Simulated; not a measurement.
# The cost of calculations on Pt3Al

Pt3Al has 4 atoms, and is taken here as neutral and with spin multiplicity 4, which need not be its ground state. A run at the CCSD(T)/def2-SVP level (114 basis functions) needed 75 s, on 4 threads of an Arm Neoverse V2, building on an earlier run.

Neighbour distances: Pt–Pt 2.53 Å, Pt–Al 2.34 to 2.55 Å. Single points, computed with an electronic-structure code. Settings: unrestricted; no search from other starts; core potential; started from an earlier run. Each run used 4 threads of an Arm Neoverse V2.

| Method | Basis | Energy (hartree) | Correlation energy (hartree) | Wall time | Notes |
| --- | --- | --- | --- | --- | --- |
| PBE-D4 | def2-TZVP (157 functions) | −600.58275 | – | 4.8 s |  |
| r²SCAN-D4 | def2-TZVP (157 functions) | −600.69084 | – | 14 s |  |
| HSE06-D4 | def2-TZVP (157 functions) | −600.39833 | – | 18 s |  |
| PBE0-D4 | def2-TZVP (157 functions) | −600.40307 | – | 17 s |  |
| ωB97M-V | def2-TZVP (157 functions) | −600.21092 | – | 2.3 min |  |
| B2PLYP | def2-TZVP (157 functions) | −599.85684 | – | 41 s | 5 frozen orbitals |
| MP2 | def2-TZVP (157 functions) | −598.61851 | −1.41140 | 21 s | 5 frozen orbitals |
| RPA@PBE | def2-TZVP (157 functions) | −598.96635 | −1.89440 | 9.5 s | 5 frozen orbitals |
| CCSD(T) | def2-SVP (114 functions) | −598.21098 | −1.11995 | 75 s | 5 frozen orbitals |

No ratio to PBE-D4/def2-TZVP is drawn for the higher levels, because of different settings or a start from an earlier run. ⟨S²⟩ of the unrestricted determinant reaches 4.00, against 3.75 for a pure spin state. The T1 diagnostic reaches 0.055, so coupled cluster is less dependable here than usual.

The CCSD(T)/def2-SVP run was launched with `dft run in.yaml --threads 4 --pin off --events-out ev --progress --plain --max-ram 3916MiB`.

Each time is the wall time of a single run on a shared host, where other jobs can slow it. The times of the program are those of a development build of December 2026. The results hold for the settings shown, and need not be converged.
